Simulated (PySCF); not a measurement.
# What KT3 and PBE0 cost for C2H12SSi5

C2H12SSi5 (SMILES CC(=S)[SiH]1[SiH2][SiH2][SiH2][SiH2]1) has 20 atoms, and is taken here as neutral and with spin multiplicity 1. An NMR calculation at the PBE0/pcSseg-1 level (238 basis functions) finished in 2.3 min in PySCF, on 1 thread of an Intel Xeon at 2.5 GHz. Every run below took under five minutes.

Neighbour distances include: Si–Si 2.35 to 2.36 Å, C–S 1.64 Å, Si–C 1.90 Å, C–C 1.49 Å. NMR calculations, run with PySCF 2.14.0 (with in-house routines). Settings: pcSseg-1 (238 functions); density fitting. Each run used 1 thread of an Intel Xeon at 2.5 GHz.

| Method | Mean C shielding (ppm) | Mean H shielding (ppm) | HOMO–LUMO gap (eV) | Wall time | Notes |
| --- | --- | --- | --- | --- | --- |
| KT3 | 9.5 | 27.66 | 2.08 | 3.3 min |  |
| PBE0 | −11.2 | 27.51 | 4.01 | 2.3 min | continuum solvent, chloroform |

No cost ratio is given, since the runs differ in settings.

Times are wall-clock times, each measured once on a shared host, where other jobs can slow it. Results belong to these settings; their convergence is not shown here.
